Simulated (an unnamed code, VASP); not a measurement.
# SnSi3 at 2 levels of theory: results, times and hardware

The system is a periodic cell of composition SnSi3. A run at the HSE06 level (64 atoms, 1×1×1 k mesh) needed 5.0 min in the unnamed code, on 7 threads of an Arm Neoverse V2.

Cell: 64 atoms, space group P1, edges of 11.403 Å, angles of 90°, 23.17 Å³ per atom. Single point with forces, populations and analysis of states, computed with the unnamed code. Settings: plane waves to 420 eV with PAW; a 1×1×1 k mesh; no spin polarisation. HSE06 took 5.0 min on 7 threads of an Arm Neoverse V2. Result: gap 0.77 eV, largest force 0.115 eV/Å.

The cell is the same as above. Single point with forces and stress, run with VASP 6.6.1. Settings: plane waves to 520 eV with PAW (Si, Sn_d); a 1×1×1 shifted k mesh; no spin polarisation; PBEsol. Result: gap 0.84 eV, pressure 0.1 GPa, largest force 0.030 eV/Å.

Each time is the wall time of a single run on a host shared with other jobs, which makes it rough. The unnamed code was a development build of December 2026, and later builds may differ in speed. Gaps are read on the k mesh, which can miss the band edges. The results hold for the settings shown, and need not be converged.
